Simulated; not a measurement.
# The cost of calculations on Si3C4

The system is a crystal of composition Si3C4. A run at the r²SCAN level (7 atoms, 12×12×4 k mesh) finished in 15 s, on 1 thread of an AMD EPYC 7R43 (Zen 3). Every run below took under a minute.

Cell: 7 atoms, space group P-3m1, edges of 3.004, 3.004 and 8.893 Å, angles of 90°, 90° and 120°, 9.93 Å³ per atom. Single points with forces and stress, computed with an electronic-structure code. Settings: a 12×12×4 k mesh; no spin polarisation.

| Method | Basis | Gap (eV) | Pressure (GPa) | Largest force (eV/Å) | Wall time | Hardware |
| --- | --- | --- | --- | --- | --- | --- |
| PBE | PAW, 420 eV | none | 0.0 | 0.012 | 9.4 s | 1 thread, Intel Xeon Platinum 8259CL (Cascade Lake) |
| r²SCAN | PAW, 500 eV | none | −3.0 | 0.237 | 15 s | 1 thread, AMD EPYC 7R43 (Zen 3) |

No ratio is drawn from the two times, since the runs differ in hardware and settings.

The r²SCAN run was launched with `dft run input.yaml --threads 1 --pin off --max-ram 2560MiB --backend cpu --events-out ev --progress --plain --runs-dir out`.

Each time is the wall time of a single run on a host shared with other jobs, which makes it rough. The times of the program are those of a development build of December 2026. Results belong to these settings; their convergence is not shown here.
